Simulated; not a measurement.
# C2H3K: results and run times by method

C2H3K has 6 atoms, and is taken here as neutral and with spin multiplicity 1. A run at the r²SCAN-D4/def2-SVP level (67 basis functions) took 1.1 s, on 2 threads of an Arm Neoverse V1.

Neighbour distances: K–C 3.07 to 3.09 Å, C–C 1.19 Å, K–H 1.80 Å, C–H 1.05 Å. Single points, run with an electronic-structure code. Each run used 2 threads of an Arm Neoverse V1.

| Method | Basis | Energy (hartree) | Wall time | Notes |
| --- | --- | --- | --- | --- |
| r²SCAN-D4 | def2-SVP (67 functions) | −677.54874 | 1.1 s | no search from other starts |
| HF | STO-3G (26 functions) | −669.42068 | 0.10 s |  |

No cost ratio is given, since the runs differ in settings.

The r²SCAN-D4/def2-SVP run was launched with `dft run input.yaml --threads 2 --pin off --max-ram 4350MiB --events-out events.jsonl --progress --plain --runs-dir runs`.

Times are wall-clock times, each measured once on a host shared with other jobs, which makes it rough. The times of the program are those of a development build of December 2026. Unless noted, its times include a search for a lower state from other starts. The results hold for the settings shown, and need not be converged.
